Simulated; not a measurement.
# How long does CCSD(T) take for C2H2BeO?

C2H2BeO (SMILES [BeH][CH]=C=O) has 6 atoms, and is taken here as neutral and with spin multiplicity 1. A run at the CCSD(T)/def2-TZVPP level (140 basis functions) needed 51 s, on 1 thread of an AMD EPYC (Zen 3). Every run below took under a minute.

Neighbour distances include: C–O 1.18 Å, C–C 1.33 Å, Be–C 1.65 Å, C–H 1.11 Å. Single points, run with an electronic-structure code. Hardware for each run: 1 thread of an AMD EPYC (Zen 3).

| Method | Basis | Energy (hartree) | Correlation energy (hartree) | HOMO–LUMO gap (eV) | Dipole (D) | Wall time | Notes |
| --- | --- | --- | --- | --- | --- | --- | --- |
| PBE0 | def2-TZVPD (154 functions) | −167.21364 | – | 6.22 | 1.47 | 8.4 s | also forces |
| CCSD(T) | def2-TZVPP (140 functions) | −167.08690 | −0.64909 | – | – | 51 s | 3 frozen orbitals |

No ratio is drawn from the two times, since the runs differ in settings.

Another geometry was used too. Neighbour distances include: C–O 1.17 Å, C–C 1.28 Å, Be–C 1.67 Å, C–H 1.07 Å. Single point, run with an electronic-structure code. Settings: def2-SVP (61 functions); no search from other starts. r²SCAN-D4 took 2.6 s on 1 thread of an AMD EPYC (Zen 3). Result: energy −167.12312 hartree.

The CCSD(T)/def2-TZVPP run was launched with `dft run input.yaml --threads 1 --pin off --max-ram 2610MiB --events-out events.jsonl --progress --plain --runs-dir runs`.

Times are wall-clock times, each measured once on a shared host, where other jobs can slow it. The times of the program are those of a development build of December 2026. Unless noted, its times include a search for a lower state from other starts. Results belong to these settings; their convergence is not shown here.
